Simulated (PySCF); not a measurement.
# The cost of calculations on C4H11NO2Si

C4H11NO2Si (SMILES CN=C[SiH](OC)OC) has 19 atoms, and is taken here as neutral and with spin multiplicity 1. A TDDFT calculation at the PBE0/def2-SVPD level (258 basis functions) took 46 s in PySCF, on 1 thread of an Arm Neoverse V2. Every run below took under a minute.

Neighbour distances include: Si–O 1.62 Å, Si–C 1.89 Å, C–O 1.40 Å, C–N 1.26 to 1.43 Å. TDDFT calculations with polarisability, computed with PySCF 2.14.0 (with in-house routines). Settings: density fitting. Hardware for each run: 1 thread of an Arm Neoverse V2.
- LDA (6-31G*, 138 functions; 3 singlets and 5 triplets; Tamm–Dancoff; continuum solvent, benzene): 11 s; lowest singlet excitation 4.06 eV, HOMO–LUMO gap 3.64 eV
- PBE0 (def2-SVPD, 258 functions; 6 singlets and 2 triplets): 46 s; lowest singlet excitation 4.25 eV, HOMO–LUMO gap 6.09 eV

No ratio is drawn from the two times, since the runs differ in settings.

Each time is the wall time of a single run on a host shared with other jobs, which makes it rough. Results belong to these settings; their convergence is not shown here.
